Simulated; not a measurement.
# Zr2OsRu at 2 levels of theory: results, times and hardware

The system is a crystal of composition Zr2OsRu. A relaxation of cell and atoms at the r²SCAN level (4 atoms, 12×12×12 k mesh) needed 94 s, on 1 thread of an Arm Neoverse V1. Every run below took under five minutes.

Starting cell: 4 atoms, space group Fm-3m, edges of 4.624 Å, angles of 60°, 17.47 Å³ per atom. Relaxations of cell and atoms, computed with an electronic-structure code. Settings: a 12×12×12 k mesh; no spin polarisation.

| Method | Basis | Relaxed volume (Å³/atom) | Gap (eV) | Wall time | Hardware |
| --- | --- | --- | --- | --- | --- |
| PBE | PAW, 420 eV | 17.59 | none | 35 s | 1 thread, Arm Neoverse V2 |
| r²SCAN | PAW, 500 eV | 17.43 | none | 94 s | 1 thread, Arm Neoverse V1 |

No cost ratio is given, since the runs differ in hardware and settings.

The r²SCAN run was launched with `dft run input.yaml --threads 1 --pin off --max-ram 2560MiB --backend cpu --events-out ev --progress --plain --runs-dir out`.

Each time is the wall time of a single run on a shared host, where other jobs can slow it. The program was a development build of December 2026, and later builds may differ in speed. Results belong to these settings; their convergence is not shown here.
